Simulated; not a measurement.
C2FO: results and run times by method

C2FO (SMILES FC1=[C-]O1) has 4 atoms, and is taken here with a charge of −1 and with spin multiplicity 1. A run at the r²SCAN-D4/def2-SVPD level (86 basis functions) took 2.3 s, on 1 thread of an Intel Xeon at 2.5 GHz (Skylake/Cascade Lake). Every run below took under ten seconds.

Neighbour distances: C–F 1.51 Å, C–O 1.31 to 1.49 Å, C–C 1.49 Å. Single points, computed with an electronic-structure code. Hardware for each run: 1 thread of an Intel Xeon at 2.5 GHz (Skylake/Cascade Lake).

Method     Basis                     Energy (hartree)  Wall time  Notes
r²SCAN-D4  def2-SVPD (86 functions)  −250.82949        2.3 s      no search from other starts
HF         STO-3G (20 functions)     −246.35475        0.25 s

No cost ratio is given, since the runs differ in settings.

The r²SCAN-D4/def2-SVPD run was launched with:
    dft run input.yaml --threads 1 --pin off --max-ram 2610MiB --events-out events.jsonl --progress --plain --runs-dir runs

Each time is the wall time of a single run on a host shared with other jobs, which makes it rough. The program was a development build of December 2026, and later builds may differ in speed. Unless noted, its times include a search for a lower state from other starts. The results hold for the settings shown, and need not be converged.
